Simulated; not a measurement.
# The cost of calculations on LiGeN3H

LiGeN3H has 6 atoms, and is taken here with a charge of −1 and with spin multiplicity 1. A run at the r²SCAN-D4/def2-SVPD level (118 basis functions) finished in 2.2 s, on 2 threads of an Arm Neoverse V1. Every run below took under ten seconds.

Neighbour distances: Ge–N 1.64 Å, N–N 1.15 to 1.76 Å, Li–N 1.99 to 2.25 Å, Li–H 1.47 Å. Single points, computed with an electronic-structure code. Each run used 2 threads of an Arm Neoverse V1.

| Method | Basis | Energy (hartree) | Wall time | Notes |
| --- | --- | --- | --- | --- |
| r²SCAN-D4 | def2-SVPD (118 functions) | −2248.86702 | 2.2 s | no search from other starts |
| HF | STO-3G (39 functions) | −2220.76126 | 0.18 s |  |

No ratio is drawn from the two times, since the runs differ in settings.

The r²SCAN-D4/def2-SVPD run was launched with `dft run input.yaml --threads 2 --pin off --max-ram 4350MiB --events-out events.jsonl --progress --plain --runs-dir runs`.

Each time is the wall time of a single run on a host shared with other jobs, which makes it rough. The program was a development build of December 2026, and later builds may differ in speed. Unless noted, its times include a search for a lower state from other starts. The results hold for the settings shown, and need not be converged.
